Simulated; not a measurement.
# K3Ge: results and run times by method

The system is a crystal of composition K3Ge. A relaxation of cell and atoms at the r²SCAN level (8 atoms, 6×6×4 k mesh) finished in 4.7 min, on 1 thread of an Arm Neoverse V2. Every run below took under five minutes.

Starting cell: 8 atoms, space group P6_3/mmc, edges of 6.110, 6.110 and 10.674 Å, angles of 90°, 90° and 120°, 43.14 Å³ per atom. Relaxations of cell and atoms, computed with an electronic-structure code. Settings: a 6×6×4 k mesh; no spin polarisation. Hardware for each run: 1 thread of an Arm Neoverse V2.
- PBE (plane waves to 420 eV with PAW): 1.9 min; relaxed volume 43.95 Å³/atom, no gap
- r²SCAN (plane waves to 500 eV with PAW): 4.7 min; relaxed volume 42.14 Å³/atom, no gap

No ratio is drawn from the two times, since the runs differ in settings.

The r²SCAN run was launched with `dft run input.yaml --threads 1 --pin off --max-ram 3072MiB --backend cpu --events-out ev --progress --plain --runs-dir out`.

Each time is the wall time of a single run on a shared host, where other jobs can slow it. The times of the program are those of a development build of December 2026. The results hold for the settings shown, and need not be converged.
